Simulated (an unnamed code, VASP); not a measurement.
How long does HSE06 take for GaAl3As4?

The system is a crystal of composition GaAl3As4. A run at the HSE06 level (8 atoms, 4×4×2 k mesh) finished in 2.2 min in the unnamed code, on 4 threads of an Arm Neoverse V1.

Cell: 8 atoms, space group P-4m2, edges of 4.016, 4.016 and 11.333 Å, angles of 90°, 22.85 Å³ per atom. Single points with forces, stress and bands on a path, computed with the unnamed code. Settings: no spin polarisation. Each run used 4 threads of an Arm Neoverse V1.

Method  Basis        k mesh  Gap (eV)  Pressure (GPa)  Largest force (eV/Å)  Wall time
PBE     PAW, 420 eV  6×6×2   1.46      2.1             0.059                 16 s
r²SCAN  PAW, 500 eV  6×6×2   1.80      0.0             0.000                 11 s
HSE06   PAW, 420 eV  4×4×2   2.07      0.4             0.030                 2.2 min
PBE0    PAW, 420 eV  4×4×2   2.71      0.2             0.020                 2.2 min

No ratio to PBE is drawn for r²SCAN, HSE06 or PBE0, since the runs differ in settings.

Starting cell: 8 atoms, space group P-4m2, edges of 4.057, 4.057 and 11.443 Å, angles of 90°, 23.55 Å³ per atom. Relaxation of cell and atoms, computed with VASP 6.6.1. Settings: plane waves to 550 eV with PAW (Al, As, Ga_d); a 6×6×2 k mesh; no spin polarisation; r²SCAN. Result: relaxed volume 22.85 Å³/atom, gap 1.79 eV.

The HSE06 run was launched with:
    dft run input.yaml --threads 4 --pin off --max-ram 6451MiB --backend cpu --events-out ev --progress --plain --runs-dir out

Times are wall-clock times, each measured once on a shared host, where other jobs can slow it. The unnamed code was a development build of December 2026, and later builds may differ in speed. Gaps are read on the k mesh, which can miss the band edges. The results hold for the settings shown, and need not be converged.
